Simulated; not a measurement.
# Mo3CrGe8: results and run times by method

The system is a crystal of composition Mo3CrGe8. A run at the r²SCAN level (12 atoms, 8×8×6 k mesh) needed 5.8 min, on 1 thread of an Intel Xeon at 2.7 GHz. Every run below took under ten minutes.

Cell: 12 atoms, space group P4/mmm, edges of 4.689, 4.689 and 8.234 Å, angles of 90°, 15.09 Å³ per atom. Single points with forces and stress, computed with an electronic-structure code. Settings: no spin polarisation.

| Method | Basis | k mesh | Gap (eV) | Pressure (GPa) | Largest force (eV/Å) | Wall time | Hardware | Notes |
| --- | --- | --- | --- | --- | --- | --- | --- | --- |
| PBE | PAW, 420 eV | 6×6×4 | none | 0.1 | 0.012 | 8.8 s | 4 threads, Arm Neoverse V2 |  |
| PBEsol | PAW, 420 eV | 8×8×6 | none | −6.0 | 0.047 | 85 s | 4 threads, Arm Neoverse V2 | also bands on a path, DOS, populations and fields on a grid |
| r²SCAN | PAW, 500 eV | 8×8×6 | none | −4.0 | 0.125 | 5.8 min | 1 thread, Intel Xeon at 2.7 GHz | also bands on a path, DOS and populations |

No ratio to PBE is drawn for r²SCAN, since the runs differ in hardware and settings.

The r²SCAN run was launched with `dft run input.yaml --threads 1 --pin off --max-ram 2560MiB --backend cpu --events-out ev --progress --plain --runs-dir out`.

Times are wall-clock times, each measured once on a host shared with other jobs, which makes it rough. The program was a development build of December 2026, and later builds may differ in speed. The results hold for the settings shown, and need not be converged.
